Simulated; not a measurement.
What PBE and r²SCAN cost for NaTe

The system is a crystal of composition NaTe. A run at the r²SCAN level (12 atoms, 6×6×6 k mesh) took 2.9 min, on 1 thread of an Arm Neoverse V2.

Cell: 12 atoms, space group P6_3/mmc, edges of 8.582, 8.582 and 6.222 Å, angles of 90°, 90° and 120°, 33.07 Å³ per atom. Single points with forces and stress, computed with an electronic-structure code. Settings: a 6×6×6 k mesh; no spin polarisation. Each run used 1 thread of an Arm Neoverse V2.

Method  Basis        Gap (eV)  Pressure (GPa)  Wall time  Notes
PBE     PAW, 420 eV  none      0.0             9.7 min    also bands on a path, DOS and populations
r²SCAN  PAW, 500 eV  none      −0.5            2.9 min

No ratio is drawn from the two times, since the runs differ in settings.

The r²SCAN run was launched with:
    dft run input.yaml --threads 1 --pin off --max-ram 2560MiB --backend cpu --events-out ev --progress --plain --runs-dir out

Times are wall-clock times, each measured once on a shared host, where other jobs can slow it. The program was a development build of December 2026, and later builds may differ in speed. The results hold for the settings shown, and need not be converged.
